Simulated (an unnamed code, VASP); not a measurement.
# What PBE and r²SCAN cost for CaC

The system is a crystal of composition CaC. A relaxation of cell and atoms at the r²SCAN level (2 atoms, 9×9×9 k mesh) needed 5.1 min in VASP, with 1 MPI rank on an Intel Xeon.

Starting cell: 2 atoms, space group P2/m, edges of 2.851, 3.353 and 4.506 Å, angles of 90°, 106.3° and 90°, 20.67 Å³ per atom. Relaxation of cell and atoms, run with the unnamed code. Settings: plane waves to 420 eV with PAW; a 6×6×4 k mesh; no spin polarisation; PBE. Result: relaxed volume 15.10 Å³/atom, no gap.

Starting cell: 2 atoms, space group Pm-3m, edges of 3.876 Å, angles of 90°, 29.11 Å³ per atom. Relaxation of cell and atoms, computed with VASP 6.6.1. Settings: plane waves to 660 eV with PAW (C, Ca_sv); a 9×9×9 k mesh; no spin polarisation. r²SCAN took 5.1 min with 1 MPI rank on an Intel Xeon. Result: relaxed volume 15.20 Å³/atom, no gap.

The time of r²SCAN includes a first relaxation with PBE, which took 67 s.

Each step of the r²SCAN run was launched with `mpirun -np 1 vasp_std > vasp.out`.

Each time is the wall time of a single run on a host shared with other jobs, which makes it rough. The results hold for the settings shown, and need not be converged.
